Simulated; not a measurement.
# Timings for CH4AlBSi: PBE, CCSD(T) and more

CH4AlBSi has 8 atoms, and is taken here as neutral and with spin multiplicity 1. A run at the CCSD(T)/def2-TZVPP level (202 basis functions) took 53 s, on 2 threads of an Arm Neoverse V1.

Neighbour distances include: Al–Si 2.46 Å, B–Si 1.94 Å, Al–C 1.95 Å, Al–B 2.18 Å. Single points, run with an electronic-structure code. Settings: def2-TZVPP (202 functions). Hardware for each run: 2 threads of an Arm Neoverse V1.

| Method | Energy (hartree) | Correlation energy (hartree) | HOMO–LUMO gap (eV) | Wall time | Notes |
| --- | --- | --- | --- | --- | --- |
| PBE-D4 | −596.87985 | – | – | 2.9 s |  |
| r²SCAN-D4 | −597.16336 | – | – | 6.5 s |  |
| B3LYP-D4 | −597.31347 | – | – | 3.6 s |  |
| PBE0-D4 | −596.93859 | – | 5.30 | 3.8 s |  |
| ωB97M-V | −597.18040 | – | – | 14 s |  |
| CCSD(T) | −596.20918 | −0.51459 | – | 53 s | 12 frozen orbitals |

At the same numerical settings on the same kind of machine, r²SCAN-D4 took about 2.3 times as long as PBE-D4, ωB97M-V about 4.7 times and CCSD(T) about 18 times.

The CCSD(T) run was launched with `dft run in.yaml --threads 2 --pin off --events-out ev --progress --plain --max-ram 4352MiB`.

Each time is the wall time of a single run on a shared host, where other jobs can slow it. The times of the program are those of a development build of December 2026. Unless noted, its times include a search for a lower state from other starts. The results hold for the settings shown, and need not be converged.
